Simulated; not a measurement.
# Timings for C6H10O: r²SCAN, CCSD(T) and more

C6H10O (SMILES CC1CCC1C=O) has 17 atoms, and is taken here as neutral and with spin multiplicity 1. A run at the CCSD(T)/def2-SVP level (148 basis functions) needed 99 s, on 2 threads of an Intel Xeon at 2.5 GHz (Skylake/Cascade Lake). Every run below took under five minutes.

Neighbour distances: C–O 1.20 Å, C–C 1.50 to 1.56 Å, C–H 1.10 to 1.12 Å. Single points, computed with an electronic-structure code. Each run used 2 threads of an Intel Xeon at 2.5 GHz (Skylake/Cascade Lake).

| Method | Basis | Energy (hartree) | Correlation energy (hartree) | Wall time | Notes |
| --- | --- | --- | --- | --- | --- |
| MP2 | def2-TZVPP (357 functions) | −309.21284 | −1.23834 | 43 s | 7 frozen orbitals |
| CCSD(T) | def2-SVP (148 functions) | −308.74611 | −1.11474 | 99 s | 7 frozen orbitals |

No ratio is drawn from the two times, since the runs differ in settings.

Another geometry was used too. Neighbour distances: C–O 1.20 Å, C–C 1.49 to 1.56 Å, C–H 1.09 to 1.11 Å. Single point, run with an electronic-structure code. Settings: def2-SVP (148 functions); no search from other starts. r²SCAN-D4 took 5.7 s on 2 threads of an Intel Xeon at 2.5 GHz (Skylake/Cascade Lake). Result: energy −309.43106 hartree, HOMO–LUMO gap 4.33 eV.

The CCSD(T)/def2-SVP run was launched with `dft run input.yaml --threads 2 --pin off --max-ram 5220MiB --events-out events.jsonl --progress --plain --runs-dir runs`.

Times are wall-clock times, each measured once on a shared host, where other jobs can slow it. The times of the program are those of a development build of December 2026. Unless noted, its times include a search for a lower state from other starts. Results belong to these settings; their convergence is not shown here.
